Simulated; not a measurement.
# Si2Te at 4 levels of theory: results, times and hardware

Si2Te has 3 atoms, and is taken here with a charge of −1 and with spin multiplicity 2. A run at the CCSD(T)/def2-TZVPD level (145 basis functions) took 13 s, on one NVIDIA H100 GPU and 2 threads of an AMD EPYC 7R13 (Zen 3), building on an earlier run.

Neighbour distances: Si–Te 2.48 Å, Si–Si 2.40 Å. Single points, computed with an electronic-structure code. Settings: def2-TZVPD (145 functions); unrestricted; core potential.

| Method | Energy (hartree) | Correlation energy (hartree) | Wall time | Hardware | Notes |
| --- | --- | --- | --- | --- | --- |
| PBE-D4 | −846.78357 | – | 2.7 s | 2 threads, AMD EPYC 7R13 (Zen 3) | no search from other starts; started from an earlier run |
| r²SCAN-D4 | −847.12252 | – | 6.0 s | 2 threads, AMD EPYC 7R13 (Zen 3) | no search from other starts; started from an earlier run |
| PBE0-D4 | −846.84474 | – | 5.5 s | 2 threads, AMD EPYC 7R13 (Zen 3) |  |
| CCSD(T) | −845.58832 | −0.69564 | 13 s | 1 × NVIDIA H100 + 2 threads, AMD EPYC 7R13 (Zen 3) | 14 frozen orbitals; no search from other starts; started from an earlier run |

No ratio to PBE-D4 is drawn for r²SCAN-D4, PBE0-D4 or CCSD(T), because of different hardware or settings or a start from an earlier run. The highest filled level lies above zero in at least one run, where the extra charge is then held only by the finite basis.

The CCSD(T) run was launched with `dft run in.yaml --threads 2 --pin off --events-out ev --progress --plain --max-ram 32768MiB --backend cuda --devices 0, --max-vram 18GiB`.

Times are wall-clock times, each measured once on a shared host, where other jobs can slow it. Other jobs may have used the GPU too. The times of the program are those of a development build of December 2026. Unless noted, its times include a search for a lower state from other starts. Results belong to these settings; their convergence is not shown here.
